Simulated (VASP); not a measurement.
# Li in VASP: further runs, part 2 of 2

VASP 6.6.1. The steps go on from the part before.

### 3 Equation of state, r2SCAN, 20.49 Å³/atom (volume times 0.96)

The input, INCAR:

```
SYSTEM = Li
PREC = Accurate ; ENCUT = 520
EDIFF = 1E-6 ; ISMEAR = -1
SIGMA = 0.05 ; LREAL = .False.
LASPH = .True. ; NELM = 80
ALGO = Normal ; ISIF = 2
LWAVE = .False. ; LCHARG = .False.
METAGGA = R2SCAN ; LMIXTAU = .True.
```

The input, KPOINTS:

```
regular mesh
0
Gamma
  10 10 5
  0 0 0
```

The input, POSCAR:

```
Li
1.0
    3.0689543053      0.0000000000      0.0000000000
   -1.5344771526      2.6577923915      0.0000000000
    0.0000000000      0.0000000000      5.0241672378
Li
2
Direct
    0.6666666667      0.3333333333      0.7500000000
    0.3333333333      0.6666666667      0.2500000000
```

Potentials or basis: VASP PAW PBE potentials, recommended.

Started as:

```
$ cat potpaw_PBE.64/Li_sv/POTCAR > POTCAR
$ mpirun -np 1 vasp_std > vasp.out
```

Hardware: 1 thread of Intel Xeon Platinum 8259CL at 2.50GHz (Skylake/Cascade Lake), shared host.

The run converged. Its results:

* Free energy: -4.7692 eV
* Pressure: 0.1 GPa
* Band gap on the k mesh: none (metal or under the smearing width)

Caveat: the PAW data sets were made with another functional, which shifts forces and pressure a little.

### 4 Equation of state, r2SCAN, 20.92 Å³/atom (volume times 0.98)

The input, INCAR:

```
PREC = Accurate ; ENCUT = 520
EDIFF = 1E-6 ; ISMEAR = -1
SIGMA = 0.05 ; LREAL = F
LASPH = T ; NELM = 100
ALGO = Normal ; ISIF = 2
LWAVE = F ; LCHARG = F
METAGGA = R2SCAN ; LMIXTAU = T
```

The input, KPOINTS:

```
regular mesh
0
Gamma
  10 10 5
```

The input, POSCAR:

```
Li
1.0
    3.0901201762      0.0000000000      0.0000000000
   -1.5450600881      2.6761225734      0.0000000000
    0.0000000000      0.0000000000      5.0588177620
Li
2
Direct
    0.6666666667      0.3333333333      0.7500000000
    0.3333333333      0.6666666667      0.2500000000
```

Started as:

```
$ cat potpaw_PBE.64/Li_sv/POTCAR > POTCAR
$ mpirun -np 1 vasp_std > vasp.out
```

Results (log left out):

```yaml
Free_energy: -4.7716 eV
Pressure: 0.0 GPa
Band_gap_on_the_k_mesh: none (metal or under the smearing width)
```

Caveat: the PAW data sets were made with another functional, which shifts forces and pressure a little.

### 5 Equation of state, r2SCAN, 21.77 Å³/atom (volume times 1.02)

The input, INCAR:

```
SYSTEM = Li
  PREC = Accurate
  ENCUT = 520
  EDIFF = 1E-6
  ISMEAR = -1
  SIGMA = 0.05
  LREAL = .False.
  LASPH = .True.
  NELM = 60
  ALGO = Normal
  ISIF = 2
  LWAVE = .False.
  LCHARG = .False.
  METAGGA = R2SCAN
  LMIXTAU = .True.
```

The input, KPOINTS:

```
Automatic mesh
0
Gamma
  10 10 5
  0 0 0
```

The input, POSCAR:

```
Li
1.0
    3.1316032494      0.0000000000      0.0000000000
   -1.5658016247      2.7120479686      0.0000000000
    0.0000000000      0.0000000000      5.1267294598
Li
2
Direct
    0.6666666667      0.3333333333      0.7500000000
    0.3333333333      0.6666666667      0.2500000000
```

Started as:

```
$ cat potpaw_PBE.64/Li_sv/POTCAR > POTCAR
$ mpirun -np 1 vasp_std > vasp.out
```

Results (log left out):

| Item | Value |
| --- | --- |
| Free energy | -4.7724 eV |
| Pressure | -0.6 GPa |
| Band gap on the k mesh | none (metal or under the smearing width) |

Caveat: the PAW data sets were made with another functional, which shifts forces and pressure a little.

### 6 Equation of state, r2SCAN, 22.20 Å³/atom (volume times 1.04)

The input, INCAR:

```
PREC = Accurate
ENCUT = 520
EDIFF = 1E-6
ISMEAR = -1
SIGMA = 0.05
LREAL = F
LASPH = T
NELM = 60
ALGO = Normal
ISIF = 2
LWAVE = F
LCHARG = F
METAGGA = R2SCAN
LMIXTAU = T
```

The input, KPOINTS:

```
regular mesh
0
Gamma
  10 10 5
```

The input, POSCAR:

```
Li
1.0
    3.1519389053      0.0000000000      0.0000000000
   -1.5759694526      2.7296591632      0.0000000000
    0.0000000000      0.0000000000      5.1600208437
Li
2
Direct
    0.6666666667      0.3333333333      0.7500000000
    0.3333333333      0.6666666667      0.2500000000
```

Potentials or basis: VASP PAW PBE potentials, recommended.

Started as:

```
$ cat potpaw_PBE.64/Li_sv/POTCAR > POTCAR
$ mpirun -np 1 vasp_std > vasp.out
```

Hardware: 1 thread of Intel Xeon Platinum 8259CL at 2.50GHz (Skylake/Cascade Lake), shared host.

Results (log left out):

* Free energy: -4.7692 eV
* Pressure: -1.1 GPa
* Band gap on the k mesh: none (metal or under the smearing width)

Caveat: the PAW data sets were made with another functional, which shifts forces and pressure a little.

### 7 Equation of state, r2SCAN, 22.62 Å³/atom (volume times 1.06)

The input, INCAR:

```
PREC = Accurate
ENCUT = 520
EDIFF = 1E-7
ISMEAR = -1
SIGMA = 0.05
LREAL = False
LASPH = True
NELM = 80
ALGO = Normal
ISIF = 2
LWAVE = False
LCHARG = False
METAGGA = R2SCAN
LMIXTAU = True
```

The input, KPOINTS:

```
Automatic mesh
0
Gamma
  10 10 5
```

The input, POSCAR:

```
Li
1.0
    3.1720154906      0.0000000000      0.0000000000
   -1.5860077453      2.7470459960      0.0000000000
    0.0000000000      0.0000000000      5.1928881046
Li
2
Direct
    0.6666666667      0.3333333333      0.7500000000
    0.3333333333      0.6666666667      0.2500000000
```

Started as:

```
$ cat potpaw_PBE.64/Li_sv/POTCAR > POTCAR
$ mpirun -np 1 vasp_std > vasp.out
```

Hardware: 1 thread of Intel Xeon Platinum 8259CL at 2.50GHz (Skylake/Cascade Lake), shared host.

The run converged. Its results:

| Property | Result |
| --- | --- |
| Free energy | -4.7636 eV |
| Pressure | -1.3 GPa |
| Band gap on the k mesh | none (metal or under the smearing width) |

Caveat: the PAW data sets were made with another functional, which shifts forces and pressure a little.

### 8 Elastic constants, r2SCAN

The input, POSCAR:

```
Li
1.0
    3.1110000000      0.0000000000      0.0000000000
   -1.5555000000      2.6942050312      0.0000000000
    0.0000000000      0.0000000000      5.0930000000
Li
2
Direct
    0.6666666667      0.3333333333      0.7500000000
    0.3333333333      0.6666666667      0.2500000000
```

The input, INCAR.step1:

```
SYSTEM = Li
ALGO     = Normal         ! electronic algorithm
EDIFF    = 1E-8           ! SCF threshold, eV
EDIFFG   = -0.002         ! ionic threshold
ENCUT    = 600            ! plane-wave cutoff, eV
IBRION   = 2              ! ionic algorithm
ISIF     = 3              ! what is computed and relaxed
ISMEAR   = 1              ! smearing method
LASPH    = .TRUE.         ! aspherical terms in the spheres
LCHARG   = .FALSE.        ! write CHGCAR
LMIXTAU  = .TRUE.       
LREAL    = .FALSE.        ! projectors in reciprocal space
LWAVE    = .FALSE.        ! write WAVECAR
METAGGA  = R2SCAN         ! meta-GGA
NELM     = 60             ! most SCF steps
NSW      = 40             ! ionic steps
PREC     = Accurate       ! precision mode
SIGMA    = 0.1            ! smearing width, eV
```

The input, INCAR.step2:

```
SYSTEM = Li
ALGO     = Normal         ! electronic algorithm
EDIFF    = 1E-8           ! SCF threshold, eV
ENCUT    = 600            ! plane-wave cutoff, eV
IBRION   = 6              ! ionic algorithm
ISIF     = 3              ! what is computed and relaxed
ISMEAR   = 1              ! smearing method
LASPH    = .TRUE.         ! aspherical terms in the spheres
LCHARG   = .FALSE.        ! write CHGCAR
LMIXTAU  = .TRUE.       
LREAL    = .FALSE.        ! projectors in reciprocal space
LWAVE    = .FALSE.        ! write WAVECAR
METAGGA  = R2SCAN         ! meta-GGA
NELM     = 60             ! most SCF steps
NFREE    = 2            
NSW      = 1              ! ionic steps
POTIM    = 0.015          ! step
PREC     = Accurate       ! precision mode
SIGMA    = 0.1            ! smearing width, eV
```

The input, KPOINTS:

```
k-points
0
G
  7 7 4
  0 0 0
```

Started as:

```
$ cat potpaw_PBE.64/Li_sv/POTCAR > POTCAR
$ cp INCAR.step1 INCAR
$ mpirun -np 1 vasp_std > vasp.out
$ cp CONTCAR POSCAR
$ cp INCAR.step2 INCAR
$ mpirun -np 1 vasp_std > vasp.out
```

The run converged. Its results:

| Item | Value |
| --- | --- |
| Relaxed volume | 20.17 Å³/atom |
| Relaxed cell | a = 3.040 Å, b = 3.040 Å, c = 5.039 Å, α = 90.00°, β = 90.00°, γ = 120.00° |
| Space group after relaxing | P6_3/mmc (No. 194) |
| Voigt bulk modulus | 9 GPa |
| Highest phonon frequency at Γ | 304 cm⁻¹ |
| Most unstable mode | 292i cm⁻¹ |

Step by step:
```csv
step,energy change (eV),largest force (eV/Å),pressure (GPa),volume (Å³)
1,0.0000,0.0000,-0.34,42.69
2,-0.0006,0.0000,-0.34,42.41
3,-0.0013,0.0000,-0.26,41.57
4,0.0012,0.0000,0.18,39.91
5,-0.0010,0.0000,-0.15,40.98
6,-0.0009,0.0000,-0.13,40.86
7,-0.0009,0.0000,-0.08,40.55
8,-0.0001,0.0000,0.17,39.89
9,-0.0007,0.0000,0.01,40.25
10,-0.0006,0.0000,0.04,40.19
11,-0.0007,0.0000,0.03,40.20
12,-0.0008,0.0000,0.02,40.27
13,-0.0008,0.0000,0.02,40.27
14,-0.0008,0.0000,0.01,40.28
15,-0.0008,0.0000,0.01,40.30
16,-0.0008,0.0000,0.00,40.33
```

Final structure:
```cif
data_structure
_symmetry_space_group_name_H-M 'P 1'
_symmetry_Int_Tables_number 1
_cell_length_a 3.0400
_cell_length_b 3.0400
_cell_length_c 5.0394
_cell_angle_alpha 90.000
_cell_angle_beta 90.000
_cell_angle_gamma 120.000
_cell_volume 40.33
loop_
_atom_site_label
_atom_site_type_symbol
_atom_site_fract_x
_atom_site_fract_y
_atom_site_fract_z
_atom_site_occupancy
Li1 Li 0.66667 0.33333 0.75000 1
Li2 Li 0.33333 0.66667 0.25000 1
```

Phonon frequencies in cm⁻¹ (negative: imaginary):
| q point | frequencies |
| --- | --- |
| (0.000, 0.000, 0.000) | -292 -292 0 0 0 304 |

Elastic tensor in Voigt notation (GPa, in the Cartesian axes of the cell as first typed):
```
 26   1  -2   0   0   0
  1  26  -2   0   0   0
 -2  -2  39   0   0   0
  0   0   0 -11   0   0
  0   0   0   0 -11   0
  0   0   0   0   0  13
```

Clamped-ion elastic tensor (GPa):
```
 26   1  -2   0   0   0
  1  26  -2   0   0   0
 -2  -2  39   0   0   0
  0   0   0 -11   0   0
  0   0   0   0 -11   0
  0   0   0   0   0  13
```

Note on the elastic constants: the pressures along x, y and z are 0.40, 0.40 and −0.09 GPa, from OUTCAR's first "in kB" line. VASP's IBRION = 6 tables leave the pressure out of the nine constants of the upper-left block (C11, C12, …, C33). This is a convention, and it matters only for a stressed cell: the moduli and the test of stability need the slopes of stress against strain, which include it. So each of those nine had the mean of the pressures along its two axes added, and the others, such as C44, are unchanged. For a stress that isn't hydrostatic this is approximate, and the constants may still be off by about 0.49 GPa.

Caveat: some modes are imaginary; the elastic tensor has a negative eigenvalue, so either the cell is unstable as it stands or the mesh is too thin; the PAW data sets were made with another functional, which shifts forces and pressure a little.

### 9 Equation of state, r2SCAN

Potentials or basis: VASP PAW PBE potentials, recommended.

No new run: the results of the series are fitted here.

Results:

```
Equilibrium volume                        : 21.42 Å³/atom (rough: see the caveat)
Bulk modulus at fixed shape and positions : 18.8 GPa (rough)
```

Energy against volume, from the lowest point:
```
volume (Å³/atom)  energy (meV/atom)
          20.063               3.44
          20.490               1.86
          20.917               0.69
          21.344               0.00
          21.771               0.34
          22.198               2.00
          22.625               4.80
```

Caveat: the fit is doubtful: noisy points or a state that changes with volume; the cell was scaled at fixed shape and fractional positions, which overstates the stiffness of a crystal with free parameters, most of all of layers and chains; the PAW data sets were made with another functional, which shifts forces and pressure a little.
